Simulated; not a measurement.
# Ca33O32 at 2 levels of theory: results, times and hardware

The system is a supercell of composition Ca33O32 with a charge of +2 per cell. A run at the HSE06 level (65 atoms, 1×1×1 shifted k mesh) finished in 12 s, on one NVIDIA GB200 GPU and 8 threads of an Arm Neoverse V2. Every run below took under a minute.

Cell: 65 atoms, edges of 9.535 Å, angles of 90°, 13.34 Å³ per atom. Single point with forces, populations and analysis of states, run with an electronic-structure code. Settings: plane waves to 420 eV with PAW; a 1×1×1 shifted k mesh; no spin polarisation; symmetry off. HSE06 took 12 s on one NVIDIA GB200 GPU and 8 threads of an Arm Neoverse V2. Result: gap 6.01 eV, largest force 0.128 eV/Å.

Starting cell: 65 atoms, edges of 9.535 Å, angles of 90°, 13.34 Å³ per atom. Its atoms' positions may differ from those above. Relaxation of the atoms, run with an electronic-structure code. Further output: populations. Settings: plane waves to 420 eV with PAW; a 1×1×1 shifted k mesh; no spin polarisation; symmetry off. PBEsol took 3.4 s on one NVIDIA GB200 GPU and 8 threads of an Arm Neoverse V2. Result: gap 4.24 eV.

The HSE06 run was launched with `dft run in.yaml --threads 8 --pin off --max-ram 118750MiB --runs-dir r --events-out ev --progress --plain --backend cuda --devices 0, --max-vram 170GiB`.

Each time is the wall time of a single run on a shared host, where other jobs can slow it. Other jobs may have used the GPU too. The times of the program are those of a development build of December 2026. Gaps lie between the cell's highest filled and lowest empty level on the k mesh. The results hold for the settings shown, and need not be converged.
